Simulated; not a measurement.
# What PBE and CCSD(T) cost for C2H4AlB

C2H4AlB (SMILES [AlH2][B]1C=C1) has 8 atoms, and is taken here as neutral and with spin multiplicity 1. A run at the CCSD(T)/def2-TZVPP level (191 basis functions) took 35 s, on 2 threads of an Arm Neoverse V2.

Neighbour distances include: Al–B 2.08 Å, C–C 1.33 Å, B–C 1.48 Å, Al–H 1.59 Å. Single points, computed with an electronic-structure code. Settings: def2-TZVPP (191 functions). Each run used 2 threads of an Arm Neoverse V2.
- PBE-D4: 1.8 s; energy −345.56658 hartree
- r²SCAN-D4: 3.6 s; energy −345.75667 hartree
- B3LYP-D4: 2.2 s; energy −345.89270 hartree
- PBE0-D4: 2.2 s; energy −345.60605 hartree, HOMO–LUMO gap 6.08 eV
- ωB97M-V: 7.5 s; energy −345.78501 hartree
- CCSD(T) (8 frozen orbitals): 35 s; energy −345.16530 hartree, correlation energy −0.53196 hartree

With matching settings and hardware, r²SCAN-D4 took about 2.0 times as long as PBE-D4, ωB97M-V about 4.2 times and CCSD(T) about 19 times.

The CCSD(T) run was launched with `dft run in.yaml --threads 2 --pin off --events-out ev --progress --plain --max-ram 4352MiB`.

Each time is the wall time of a single run on a shared host, where other jobs can slow it. The program was a development build of December 2026, and later builds may differ in speed. Unless noted, its times include a search for a lower state from other starts. The results hold for the settings shown, and need not be converged.
